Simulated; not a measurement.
# The cost of calculations on NiS

The system is a crystal of composition NiS. A run at the r²SCAN+U level (2 atoms, 6×6×6 k mesh) finished in 12 s, on 2 threads of an Arm Neoverse V2.

Cell: 2 atoms, space group P-6m2, edges of 3.382, 3.382 and 3.301 Å, angles of 90°, 90° and 120°, 16.35 Å³ per atom. Single points with forces, stress and populations, computed with an electronic-structure code. Settings: a 6×6×6 k mesh; spin-polarised.

| Method | Basis | Gap (eV) | Pressure (GPa) | Net moment (μB) | Wall time | Hardware | Notes |
| --- | --- | --- | --- | --- | --- | --- | --- |
| LDA+U | PAW, 420 eV | none | −23.7 | 0.00 | 1.5 s | 2 threads, Arm Neoverse V2 | U = 3 eV on Ni; total moment held |
| PBE | PAW, 420 eV | none | −15.8 | 0.00 | 1.2 s | 2 threads, AMD EPYC 9R45 (Zen 5) | also fields on a grid |
| r²SCAN+U | PAW, 500 eV | none | −7.3 | 1.90 | 12 s | 2 threads, Arm Neoverse V2 | U = 2.5 eV on Ni |

No ratio to PBE is drawn for r²SCAN+U, since the runs differ in hardware and settings.

The r²SCAN+U run was launched with `dft run input.yaml --threads 2 --pin off --max-ram 3072MiB --backend cpu --events-out ev --progress --plain --runs-dir out`.

Times are wall-clock times, each measured once on a host shared with other jobs, which makes it rough. The program was a development build of December 2026, and later builds may differ in speed. With spin, its times can include a search for a lower state. Some runs may not have reached the lowest state. The results hold for the settings shown, and need not be converged.
